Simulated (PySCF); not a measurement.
# How long does PBE0 take for C6H4FOP?

C6H4FOP (SMILES O=Cc1cpccc1F) has 13 atoms, and is taken here as neutral and with spin multiplicity 1. An NMR calculation at the PBE0/pcSseg-1 level (180 basis functions) needed 18 s in PySCF, on 1 thread of an Intel Xeon 6975P-C (Granite Rapids). Every run below took under a minute.

Neighbour distances include: C–P 1.73 to 1.75 Å, C–F 1.33 Å, C–O 1.20 Å, C–C 1.39 to 1.49 Å. TDDFT calculation with polarisability, computed with PySCF 2.14.0 (with in-house routines). Settings: def2-SVPD (222 functions); density fitting; continuum solvent, benzene. CAM-B3LYP (6 singlets) took 31 s on 1 thread of an Intel Xeon 6975P-C (Granite Rapids). Result: lowest singlet excitation 3.80 eV, HOMO–LUMO gap 7.14 eV.

The geometry is the same as above. NMR calculation, computed with PySCF 2.14.0 (with in-house routines). Settings: pcSseg-1 (180 functions); density fitting; continuum solvent, chloroform. PBE0 took 18 s on 1 thread of an Intel Xeon 6975P-C (Granite Rapids). Result: mean C shielding 22.7 ppm, mean H shielding 21.76 ppm, HOMO–LUMO gap 5.05 eV.

Each time is the wall time of a single run on a host shared with other jobs, which makes it rough. The results hold for the settings shown, and need not be converged.
